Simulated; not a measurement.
What PBE and CCSD(T) cost for LiBNH3S

LiBNH3S (SMILES [Li][B](N)S) has 7 atoms, and is taken here as neutral and with spin multiplicity 1. A run at the CCSD(T)/def2-TZVPP level (165 basis functions) took 25 s, on 2 threads of an Arm Neoverse V2. Every run below took under a minute.

Neighbour distances include: B–S 1.86 Å, B–N 1.41 Å, Li–B 2.18 Å, S–H 1.34 Å. Single points, computed with an electronic-structure code. Settings: def2-TZVPP (165 functions). Hardware for each run: 2 threads of an Arm Neoverse V2.

Method     Energy (hartree)  Correlation energy (hartree)  HOMO–LUMO gap (eV)  Wall time  Notes
PBE-D4     −486.89494        –                             –                   1.8 s
r²SCAN-D4  −487.11297        –                             –                   3.9 s
B3LYP-D4   −487.23344        –                             –                   2.4 s
PBE0-D4    −486.93906        –                             3.56                2.3 s
ωB97M-V    −487.12979        –                             –                   7.5 s
CCSD(T)    −486.52802        −0.59588                      –                   25 s       7 frozen orbitals

At the same numerical settings on the same kind of machine, r²SCAN-D4 took about 2.2 times as long as PBE-D4, ωB97M-V about 4.3 times and CCSD(T) about 14 times.

The CCSD(T) run was launched with:
    dft run in.yaml --threads 2 --pin off --events-out ev --progress --plain --max-ram 4352MiB

Each time is the wall time of a single run on a shared host, where other jobs can slow it. The times of the program are those of a development build of December 2026. Unless noted, its times include a search for a lower state from other starts. The results hold for the settings shown, and need not be converged.
